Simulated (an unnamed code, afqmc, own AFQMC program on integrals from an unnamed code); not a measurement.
# How long does CCSD(T) take for B2H5?

B2H5 has 7 atoms, and is taken here as neutral and with spin multiplicity 2. A run at the CCSD(T)/def2-QZVPP level (264 basis functions) finished in 55 s in the unnamed code, on one NVIDIA H100 GPU and 1 thread of an AMD EPYC 7R13 (Zen 3).

Neighbour distances: B–H 1.17 to 1.19 Å. No bond of normal length joins BH2 and BH3, which come within 1.52 Å. The geometry need not be a minimum. Single points, run with the unnamed code.

| Method | Basis | Energy (hartree) | Correlation energy (hartree) | Wall time | Hardware | Notes |
| --- | --- | --- | --- | --- | --- | --- |
| PBE | cc-pVDZ (53 functions) | −52.40423 | – | 6.5 s | 1 thread, Intel Xeon 6975P-C (Granite Rapids) | unrestricted |
| B97M-V | cc-pVDZ (53 functions) | −52.52108 | – | 14 s | 1 thread, Intel Xeon 6975P-C (Granite Rapids) | unrestricted |
| r²SCAN | cc-pVDZ (53 functions) | −52.46472 | – | 9.5 s | 1 thread, AMD EPYC 7R13 (Zen 3) | unrestricted |
| HF | cc-pVDZ (53 functions) | −52.09787 | – | 0.54 s | 1 thread, Intel Xeon 6975P-C (Granite Rapids) | unrestricted |
| B3LYP | cc-pVDZ (53 functions) | −52.52112 | – | 7.5 s | 1 thread, Intel Xeon 6975P-C (Granite Rapids) | unrestricted |
| BHLYP | cc-pVDZ (53 functions) | −52.47588 | – | 5.5 s | 1 thread, Intel Xeon 6975P-C (Granite Rapids) | unrestricted |
| ωB97M-V | cc-pVDZ (53 functions) | −52.44381 | – | 13 s | 1 thread, AMD EPYC 7R13 (Zen 3) | unrestricted |
| B2PLYP | cc-pVDZ (53 functions) | −52.42684 | – | 3.2 s | 1 thread, Intel Xeon 6975P-C (Granite Rapids) | 2 frozen orbitals; unrestricted |
| MP2 | cc-pVDZ (53 functions) | −52.27115 | −0.17733 | 1.3 s | 1 thread, Intel Xeon 6975P-C (Granite Rapids) | 2 frozen orbitals; restricted open-shell |
| RPA@PBE | cc-pVDZ (53 functions) | −52.47523 | −0.42514 | 7.5 s | 1 thread, Intel Xeon 6975P-C (Granite Rapids) | 2 frozen orbitals; unrestricted |
| MRCISD+Q(3,3) | cc-pVDZ (53 functions) | −52.31956 | – | 2.6 s | 1 thread, Intel Xeon 6975P-C (Granite Rapids) | frozen core; restricted open-shell |
| CCSD(T) | cc-pVDZ (53 functions) | −52.31933 | −0.22146 | 12 s | 1 thread, Intel Xeon 6975P-C (Granite Rapids) | 2 frozen orbitals; unrestricted; also forces |
| CCSD(T) | def2-QZVPP (264 functions) | −52.38873 | −0.26895 | 55 s | 1 × NVIDIA H100 + 1 thread, AMD EPYC 7R13 (Zen 3) | 2 frozen orbitals; unrestricted |
| CCSDT(Q) | cc-pVDZ (53 functions) | −52.32041 | −0.22253 | 61 s | 1 thread, Intel Xeon 6975P-C (Granite Rapids) | 2 frozen orbitals; unrestricted |

No ratio to PBE/cc-pVDZ is drawn for the higher levels, because of different hardware or settings or searches for a lower state. CCSDT(Q)/cc-pVDZ lies 1.08 millihartree below CCSD(T)/cc-pVDZ.

Another geometry was used too. Neighbour distances: B–H 1.19 to 1.42 Å. The geometry need not be a minimum. Single point, run with afqmc (an in-house AFQMC program). Settings: cc-pVDZ (53 functions); unrestricted; 11 correlated electrons; integrals made beforehand; AFQMC/CISD (phaseless, with the CISD trial state; statistical error 0.08 millihartree). Result: energy −52.32431 hartree.

The CCSD(T)/def2-QZVPP run was launched with `dft run in.yaml --threads 1 --pin off --events-out ev --progress --plain --max-ram 16896MiB --backend cuda --devices 0, --max-vram 18GiB`.

Each time is the wall time of a single run on a host shared with other jobs, which makes it rough. Other jobs may have used the GPU too. The times of the unnamed code are those of a development build of December 2026. Unless noted, its times include a search for a lower state from other starts. Results belong to these settings; their convergence is not shown here.
